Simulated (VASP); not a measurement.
How long does r²SCAN take for Sb?

The system is a crystal of composition Sb. A relaxation of cell and atoms at the r²SCAN level (2 atoms, 18×18×18 k mesh) needed 19 min in VASP, with 4 MPI ranks on an Intel Xeon 6975P-C (Granite Rapids).

Starting cell: 2 atoms, space group I4_1/amd, edges of 4.610 Å, angles of 97.4°, 97.4° and 137.8°, 30.70 Å³ per atom. Relaxations of cell and atoms, computed with VASP 6.6.1. Settings: no spin polarisation.

Method  Basis             k mesh    Relaxed volume (Å³/atom)  Gap (eV)  Wall time  Hardware
PBE     PAW (Sb), 600 eV  18×18×18  29.47                     none      22 min     1 MPI rank, virtual AMD Turin
PBEsol  PAW (Sb), 600 eV  6×6×6     28.37                     none      78 s       1 MPI rank, Intel Xeon Platinum 8259CL (Cascade Lake)
r²SCAN  PAW (Sb), 550 eV  18×18×18  29.09                     none      19 min     4 MPI ranks, Intel Xeon 6975P-C (Granite Rapids)

No ratio to PBE is drawn for r²SCAN, since the runs differ in hardware and settings. The time of r²SCAN includes a first relaxation with PBE, which took 2.3 min. A busy host probably lengthened the runs of PBE and r²SCAN.

Each step of the r²SCAN run was launched with:
    mpirun -np 4 vasp_std > vasp.out

Times are wall-clock times, each measured once on a shared host, where other jobs can slow it. Results belong to these settings; their convergence is not shown here.
